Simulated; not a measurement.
# How long does CCSD(T) take for CH2Cl3Nb?

CH2Cl3Nb has 7 atoms, and is taken here as neutral and with spin multiplicity 1. A run at the CCSD(T)/def2-TZVP level (194 basis functions) finished in 49 s, on 4 threads of an Intel Xeon Platinum 8488C (Sapphire Rapids), building on an earlier run.

Neighbour distances: Nb–Cl 2.29 to 2.31 Å, Nb–C 1.90 Å, C–H 1.11 Å. Single points, computed with an electronic-structure code. Settings: def2-TZVP (194 functions); no search from other starts; core potential; started from an earlier run. Hardware for each run: 4 threads of an Intel Xeon Platinum 8488C (Sapphire Rapids).

| Method | Energy (hartree) | Correlation energy (hartree) | HOMO–LUMO gap (eV) | Dipole (D) | Wall time | Notes |
| --- | --- | --- | --- | --- | --- | --- |
| LDA | −1472.18651 | – | 1.88 | – | 0.90 s |  |
| PBE-D4 | −1476.53845 | – | 1.91 | – | 1.4 s |  |
| B97M-V | −1476.77390 | – | 2.32 | – | 4.7 s |  |
| r²SCAN-D4 | −1477.04200 | – | 2.23 | 1.23 | 3.0 s | also forces |
| HF | −1474.09986 | – | 10.31 | – | 1.5 s |  |
| CAM-B3LYP-D4 | −1477.08503 | – | 6.31 | – | 2.6 s |  |
| PBE0-D4 | −1476.60350 | – | 3.89 | – | 2.2 s |  |
| ωB97M-V | −1476.92665 | – | 8.21 | – | 6.0 s |  |
| B2PLYP | −1476.58509 | – | – | – | 3.4 s | 16 frozen orbitals |
| RPA@PBE | −1475.76500 | −1.74821 | – | – | 3.0 s | 16 frozen orbitals |
| CCSD(T) | −1475.31597 | −1.21610 | – | – | 49 s | 16 frozen orbitals |

No ratio to PBE-D4 is drawn for the higher levels, because of different settings or a start from an earlier run.

The CCSD(T) run was launched with `dft run in.yaml --threads 4 --pin off --events-out ev --progress --plain --max-ram 3916MiB`.

Each time is the wall time of a single run on a shared host, where other jobs can slow it. The times of the program are those of a development build of December 2026. Results belong to these settings; their convergence is not shown here.
